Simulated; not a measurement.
# How long does PBE0 take for C12H10BrI?

C12H10BrI has 24 atoms, and is taken here with a charge of +1 and with spin multiplicity 2. A run at the PBE0-D4/def2-SVP level (276 basis functions) finished in 80 s, on 4 threads of an Arm Neoverse V1. Every run below took under five minutes.

Neighbour distances: I–Br 3.00 Å, C–I 2.24 Å, C–C 1.39 to 1.41 Å, C–H 1.10 Å. Single points, run with an electronic-structure code. Settings: def2-SVP (276 functions); unrestricted; no search from other starts; core potential. Hardware for each run: 4 threads of an Arm Neoverse V1.
- PBE-D4 (started from an earlier run): 47 s; energy −3333.16512 hartree
- PBE0-D4: 80 s; energy −3333.30006 hartree

No cost ratio is given, since the runs differ in settings.

The PBE0-D4 run was launched with `dft run in.yaml --threads 4 --pin off --events-out ev --progress --plain --max-ram 6963MiB`.

Each time is the wall time of a single run on a shared host, where other jobs can slow it. The program was a development build of December 2026, and later builds may differ in speed. Results belong to these settings; their convergence is not shown here.
